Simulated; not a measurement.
# How long does r²SCAN take for MnP?

The system is a crystal of composition MnP. A run at the r²SCAN level (2 atoms, 15×15×15 k mesh) needed 26 s, on 1 thread of an Intel Xeon Platinum 8259CL (Cascade Lake). Every run below took under a minute.

Cell: 2 atoms, space group Fm-3m, edges of 3.444 Å, angles of 60°, 14.44 Å³ per atom. Single points with forces, stress and bands on a path, run with an electronic-structure code. Settings: a 15×15×15 k mesh; spin-polarised. Each one ran with 1 thread of an Intel Xeon Platinum 8259CL (Cascade Lake).
- LDA (all-electron LAPW): 50 s; no gap, pressure −11.0 GPa, net moment 3.07 μB
- PBEsol (all-electron LAPW): 51 s; no gap, pressure −5.6 GPa, net moment 3.19 μB
- r²SCAN (plane waves to 500 eV with PAW; also field gradients): 26 s; no gap, pressure 7.9 GPa, net moment 3.74 μB

No ratio to LDA is drawn for r²SCAN, since the runs differ in settings.

The r²SCAN run was launched with `dft run input.yaml --threads 1 --pin off --max-ram 3072MiB --backend cpu --events-out ev --progress --plain --runs-dir out`.

Times are wall-clock times, each measured once on a host shared with other jobs, which makes it rough. The program was a development build of December 2026, and later builds may differ in speed. With spin, its times can include a search for a lower state. The results hold for the settings shown, and need not be converged.
